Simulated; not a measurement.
# What r²SCAN and PBE0 cost for C2H6FISi

C2H6FISi (SMILES C[Si](C)(F)I) has 11 atoms, and is taken here as neutral and with spin multiplicity 3, which need not be its ground state. A run at the PBE0/def2-SVPD level (170 basis functions) needed 38 s, on 2 threads of an Arm Neoverse V1.

Neighbour distances: Si–I 2.47 Å, Si–F 1.63 Å, Si–C 1.86 Å, C–H 1.10 Å. Single point, run with an electronic-structure code. Settings: def2-SVPD (170 functions); unrestricted; core potential. PBE0 took 38 s on 2 threads of an Arm Neoverse V1. Result: energy −766.27115 hartree.

Another geometry was used too. Neighbour distances: Si–I 2.47 Å, Si–F 1.61 Å, Si–C 1.89 Å, C–H 1.09 Å. Single point, computed with an electronic-structure code. Settings: def2-SVP (116 functions); unrestricted; no search from other starts; core potential. r²SCAN-D4 took 7.8 s on 2 threads of an Arm Neoverse V1. Result: energy −766.54373 hartree.

The PBE0/def2-SVPD run was launched with `dft run input.yaml --threads 2 --pin off --max-ram 4350MiB --events-out events.jsonl --progress --plain --runs-dir runs`.

Times are wall-clock times, each measured once on a shared host, where other jobs can slow it. The program was a development build of December 2026, and later builds may differ in speed. Unless noted, its times include a search for a lower state from other starts. The results hold for the settings shown, and need not be converged.
